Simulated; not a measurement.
# The cost of calculations on Au4P

Au4P has 5 atoms, and is taken here with a charge of −1 and with spin multiplicity 1. A run at the CCSD(T)/def2-SVPD level (164 basis functions) needed 4.9 min, on 4 threads of an Arm Neoverse V2, building on an earlier run. Every run below took under ten minutes.

Neighbour distances: Au–Au 2.65 to 3.37 Å, Au–P 2.32 to 2.33 Å. Single points, computed with an electronic-structure code. Settings: no search from other starts; core potential; started from an earlier run. Each run used 4 threads of an Arm Neoverse V2.

| Method | Basis | Energy (hartree) | Correlation energy (hartree) | HOMO–LUMO gap (eV) | Wall time | Notes |
| --- | --- | --- | --- | --- | --- | --- |
| PBE-D4 | def2-TZVPD (215 functions) | −884.57313 | – | 1.43 | 4.2 s | also forces |
| B97M-V | def2-TZVPD (215 functions) | −884.38250 | – | 1.33 | 17 s |  |
| r²SCAN-D4 | def2-TZVPD (215 functions) | −884.75039 | – | 1.69 | 9.0 s |  |
| B3LYP-D4 | def2-TZVPD (215 functions) | −884.76182 | – | 2.42 | 6.5 s |  |
| PBE0-D4 | def2-TZVPD (215 functions) | −884.38367 | – | 2.76 | 6.0 s |  |
| ωB97X-V | def2-TZVPD (215 functions) | −884.28752 | – | 6.18 | 16 s |  |
| MP2 | def2-TZVPD (215 functions) | −882.03544 | −1.99544 | – | 6.0 s | 5 frozen orbitals |
| CCSD(T) | def2-SVPD (164 functions) | −881.52372 | −1.62535 | – | 4.9 min | 5 frozen orbitals |

No ratio to PBE-D4/def2-TZVPD is drawn for the higher levels, since the runs differ in settings.

The CCSD(T)/def2-SVPD run was launched with `dft run in.yaml --threads 4 --pin off --events-out ev --progress --plain --max-ram 4787MiB`.

Each time is the wall time of a single run on a shared host, where other jobs can slow it. The times of the program are those of a development build of December 2026. Results belong to these settings; their convergence is not shown here.
